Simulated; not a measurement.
# What r²SCAN and CCSD(T) cost for CH5Cl2FGeSi

CH5Cl2FGeSi (SMILES [CH3][GeH]([Cl])[SiH](F)Cl) has 11 atoms, and is taken here as neutral and with spin multiplicity 1. A run at the CCSD(T)/def2-SVP level (139 basis functions) needed 18 s, on 2 threads of an AMD EPYC 9R45 (Zen 5). Every run below took under a minute.

Neighbour distances include: Ge–Cl 2.18 Å, Ge–Si 2.38 Å, Ge–C 1.94 Å, Si–Cl 2.06 Å. Single points, run with an electronic-structure code. Each run used 2 threads of an AMD EPYC 9R45 (Zen 5).
- MP2 (def2-TZVPP, 306 functions; 26 frozen orbitals): 8.1 s; energy −3424.97262 hartree, correlation energy −1.17523 hartree
- CCSD(T) (def2-SVP, 139 functions; 26 frozen orbitals): 18 s; energy −3423.92009 hartree, correlation energy −0.98762 hartree

No cost ratio is given, since the runs differ in settings.

Another geometry was used too. Neighbour distances include: Ge–Cl 2.12 Å, Ge–Si 2.36 Å, Ge–C 1.99 Å, Si–Cl 2.00 Å. Single point, run with an electronic-structure code. Settings: def2-SVP (139 functions); no search from other starts. r²SCAN-D4 took 1.9 s on 2 threads of an AMD EPYC 9R45 (Zen 5). Result: energy −3427.11295 hartree.

The CCSD(T)/def2-SVP run was launched with `dft run input.yaml --threads 2 --pin off --max-ram 4350MiB --events-out events.jsonl --progress --plain --runs-dir runs`.

Times are wall-clock times, each measured once on a shared host, where other jobs can slow it. The times of the program are those of a development build of December 2026. Unless noted, its times include a search for a lower state from other starts. Results belong to these settings; their convergence is not shown here.
